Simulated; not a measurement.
# What HF and r²SCAN cost for InSiPH3

InSiPH3 (SMILES [SiH-]1[PH2+][In]1) has 6 atoms, and is taken here as neutral and with spin multiplicity 2. A run at the r²SCAN-D4/def2-SVP level (77 basis functions) took 5.7 s, on 1 thread of an Arm Neoverse V1. Every run below took under ten seconds.

Neighbour distances include: In–P 2.83 Å, In–Si 2.76 Å, Si–P 2.31 Å, P–H 1.37 to 1.39 Å. Single points, run with an electronic-structure code. Settings: unrestricted. Each one ran with 1 thread of an Arm Neoverse V1.

| Method | Basis | Energy (hartree) | Wall time | Notes |
| --- | --- | --- | --- | --- |
| r²SCAN-D4 | def2-SVP (77 functions) | −822.56597 | 5.7 s | no search from other starts; core potential |
| HF | STO-3G (48 functions) | −6307.03733 | 3.6 s |  |

No cost ratio is given, since the runs differ in settings.

The r²SCAN-D4/def2-SVP run was launched with `dft run input.yaml --threads 1 --pin off --max-ram 2610MiB --events-out events.jsonl --progress --plain --runs-dir runs`.

Times are wall-clock times, each measured once on a host shared with other jobs, which makes it rough. The program was a development build of December 2026, and later builds may differ in speed. Unless noted, its times include a search for a lower state from other starts. Results belong to these settings; their convergence is not shown here.
